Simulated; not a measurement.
# AlO2: results and run times by method

The system is a crystal of composition AlO2. A run at the r²SCAN level (12 atoms, 4×2×4 k mesh) finished in 18 s, on 2 threads of an Arm Neoverse V1.

Starting cell: 12 atoms, space group C222_1, edges of 5.174, 8.615 and 5.243 Å, angles of 90°, 119.6° and 90°, 16.94 Å³ per atom. Relaxation of cell and atoms, run with an electronic-structure code. Further output: populations. Settings: plane waves to 420 eV with PAW; a 4×4×4 k mesh; spin-polarised. PBE took 8.1 min on 2 threads of an Arm Neoverse V2. Result: relaxed volume 21.88 Å³/atom, no gap, net moment 4.00 μB.

Another cell: 12 atoms, space group C222_1, edges of 5.051, 8.408 and 5.178 Å, angles of 90°, 119.2° and 90°, 15.99 Å³ per atom. Single point with forces and stress, computed with an electronic-structure code. Settings: plane waves to 500 eV with PAW; a 4×2×4 k mesh; no spin polarisation. r²SCAN took 18 s on 2 threads of an Arm Neoverse V1. Result: no gap, pressure 19.3 GPa, largest force 1.126 eV/Å.

The forces show that the atoms are well away from equilibrium.

The r²SCAN run was launched with `dft run input.yaml --threads 2 --pin off --max-ram 5120MiB --backend cpu --events-out ev --progress --plain --runs-dir out`.

Times are wall-clock times, each measured once on a host shared with other jobs, which makes it rough. The program was a development build of December 2026, and later builds may differ in speed. With spin, its times can include a search for a lower state. Results belong to these settings; their convergence is not shown here.
